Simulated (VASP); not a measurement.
# NbSi2 at 2 levels of theory: results, times and hardware

The system is a crystal of composition NbSi2. A run at the PBE0 level (3 atoms, 6×6×6 k mesh) needed 24 min in VASP, with 4 MPI ranks on an Intel Xeon Platinum 8375C (Ice Lake).

Cell: 3 atoms, space group P6/mmm, edges of 3.636, 3.636 and 3.874 Å, angles of 90°, 90° and 120°, 14.78 Å³ per atom. Single points with forces and stress, run with VASP 6.6.1. Settings: no spin polarisation.
- PBE (plane waves to 500 eV with PAW (Nb_sv, Si); 8×8×7 mesh; also fields on a grid): 55 s with 1 MPI rank on an Intel Xeon Platinum 8481C (Sapphire Rapids); no gap, pressure 17.1 GPa, largest force 0.006 eV/Å
- PBE0 (plane waves to 400 eV with PAW (Nb_sv, Si); 6×6×6 mesh): 24 min with 4 MPI ranks on an Intel Xeon Platinum 8375C (Ice Lake); no gap, pressure 11.9 GPa, largest force 0.003 eV/Å

No ratio is drawn from the two times, since the runs differ in hardware and settings. The time of PBE0 includes a first step with PBE, which took 5.2 s.

Each step of the PBE0 run was launched with `mpirun -np 4 vasp_std > vasp.out`.

Times are wall-clock times, each measured once on a shared host, where other jobs can slow it. Results belong to these settings; their convergence is not shown here.
